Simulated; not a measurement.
# How long does r²SCAN take for Si3P4?

The system is a crystal of composition Si3P4. A run at the r²SCAN level (7 atoms, 10×10×10 k mesh) finished in 37 s, on 1 thread of an Intel Xeon Platinum 8488C (Sapphire Rapids). Every run below took under a minute.

Cell: 7 atoms, space group I-42m, edges of 6.274 Å, angles of 131.8°, 131.8° and 70.5°, 19.21 Å³ per atom. Single points, run with an electronic-structure code. Settings: a 10×10×10 k mesh; no spin polarisation. Hardware for each run: 1 thread of an Intel Xeon Platinum 8488C (Sapphire Rapids).

| Method | Basis | Gap (eV) | Pressure (GPa) | Largest force (eV/Å) | Wall time | Notes |
| --- | --- | --- | --- | --- | --- | --- |
| PBE | PAW, 420 eV | 0.37 | – | – | 32 s | started from an earlier run; also bands on a path |
| r²SCAN | PAW, 500 eV | 0.59 | −1.6 | 0.278 | 37 s | also forces and stress |

No ratio is drawn from the two times, since the runs differ in settings.

The r²SCAN run was launched with `dft run input.yaml --threads 1 --pin off --max-ram 2560MiB --backend cpu --events-out ev --progress --plain --runs-dir out`.

Times are wall-clock times, each measured once on a shared host, where other jobs can slow it. The times of the program are those of a development build of December 2026. Gaps are read on the k mesh, which can miss the band edges. Results belong to these settings; their convergence is not shown here.
